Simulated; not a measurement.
# How long does CCSD(T) take for InSi2H3I?

InSi2H3I has 7 atoms, and is taken here as neutral and with spin multiplicity 2. A run at the CCSD(T)/def2-SVP level (103 basis functions) took 1.9 min, on 2 threads of an AMD EPYC (Zen 3).

Neighbour distances include: In–I 3.36 Å, Si–I 2.65 Å, In–Si 2.83 Å, Si–Si 2.38 Å. Single points, run with an electronic-structure code. Settings: unrestricted; core potential. Each one ran with 2 threads of an AMD EPYC (Zen 3).
- PBE0 (def2-TZVPD, 228 functions; also forces): 86 s; energy −1068.45277 hartree, dipole 3.51 D
- MP2 (def2-TZVPP, 226 functions; 18 frozen orbitals): 60 s; energy −1066.52865 hartree, correlation energy −0.98949 hartree
- CCSD(T) (def2-SVP, 103 functions; 18 frozen orbitals): 1.9 min; energy −1065.75266 hartree, correlation energy −0.43014 hartree

No ratio to PBE0/def2-TZVPD is drawn for MP2/def2-TZVPP or CCSD(T)/def2-SVP, since the runs differ in settings.

The CCSD(T)/def2-SVP run was launched with `dft run input.yaml --threads 2 --pin off --max-ram 4350MiB --events-out events.jsonl --progress --plain --runs-dir runs`.

Each time is the wall time of a single run on a shared host, where other jobs can slow it. The times of the program are those of a development build of December 2026. Unless noted, its times include a search for a lower state from other starts. The results hold for the settings shown, and need not be converged.
